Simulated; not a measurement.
# How long does CCSD(T) take for C4Na?

C4Na has 5 atoms, and is taken here with a charge of +1 and with spin multiplicity 5, which need not be its ground state. A run at the CCSD(T)/def2-TZVPP level (156 basis functions) needed 23 s, on 4 threads of an AMD EPYC 9R45 (Zen 5), building on an earlier run. Every run below took under a minute.

Neighbour distances: Na–C 2.53 Å, C–C 1.40 to 1.68 Å. Single points, run with an electronic-structure code. Settings: unrestricted; no search from other starts; started from an earlier run. Hardware for each run: 4 threads of an AMD EPYC 9R45 (Zen 5).

| Method | Basis | Energy (hartree) | Correlation energy (hartree) | Wall time | Notes |
| --- | --- | --- | --- | --- | --- |
| LDA | def2-TZVP (156 functions) | −311.87118 | – | 0.35 s |  |
| PBE-D4 | def2-TZVP (156 functions) | −313.83222 | – | 0.75 s |  |
| r²SCAN-D4 | def2-TZVP (156 functions) | −314.02876 | – | 1.2 s |  |
| HF | def2-TZVP (156 functions) | −312.82027 | – | 0.60 s |  |
| CAM-B3LYP-D4 | def2-TZVP (156 functions) | −314.02545 | – | 1.1 s |  |
| PBE0-D4 | def2-TZVP (156 functions) | −313.84863 | – | 0.80 s |  |
| B2PLYP | def2-TZVP (156 functions) | −313.92841 | – | 1.1 s | 5 frozen orbitals |
| MP2 | def2-TZVP (156 functions) | −313.46606 | −0.64577 | 0.70 s | 5 frozen orbitals |
| RPA@PBE | def2-TZVP (156 functions) | −313.84483 | −1.07883 | 1.1 s | 5 frozen orbitals |
| CCSD(T) | def2-TZVPP (156 functions) | −313.53812 | −0.71784 | 23 s | 5 frozen orbitals |

No ratio to PBE-D4/def2-TZVP is drawn for the higher levels, because of different settings or a start from an earlier run. The T1 diagnostic reaches 0.052, so coupled cluster is less dependable here than usual.

The CCSD(T)/def2-TZVPP run was launched with `dft run in.yaml --threads 4 --pin off --events-out ev --progress --plain --max-ram 3916MiB`.

Each time is the wall time of a single run on a host shared with other jobs, which makes it rough. The times of the program are those of a development build of December 2026. Results belong to these settings; their convergence is not shown here.
